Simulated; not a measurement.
The cost of calculations on K2FeO3

The system is a crystal of composition K2FeO3. A run at the r²SCAN level (6 atoms, 6×6×8 k mesh) finished in 5.5 min, on 1 thread of an Arm Neoverse N1. Every run below took under ten minutes.

Starting cell: 6 atoms, space group Cmmm, edges of 6.014, 6.014 and 3.729 Å, angles of 90°, 90° and 102.8°, 21.92 Å³ per atom. Relaxation of cell and atoms, run with an electronic-structure code. Further output: populations. Settings: plane waves to 420 eV with PAW; a 6×6×8 k mesh; spin-polarised. PBE took 3.4 min on 3 threads of an Arm Neoverse N1. Result: relaxed volume 21.93 Å³/atom, no gap, net moment 4.00 μB.

The cell is the same as at the start above. Single point with forces, stress and populations, run with an electronic-structure code. Settings: plane waves to 500 eV with PAW; a 6×6×8 k mesh; spin-polarised. r²SCAN took 5.5 min on 1 thread of an Arm Neoverse N1. Result: no gap, pressure −1.8 GPa, net moment 4.00 μB.

The r²SCAN run was launched with:
    dft run input.yaml --threads 1 --pin off --max-ram 2560MiB --backend cpu --events-out ev --progress --plain --runs-dir out

Times are wall-clock times, each measured once on a shared host, where other jobs can slow it. The times of the program are those of a development build of December 2026. With spin, its times can include a search for a lower state. Some runs may not have reached the lowest state. Results belong to these settings; their convergence is not shown here.
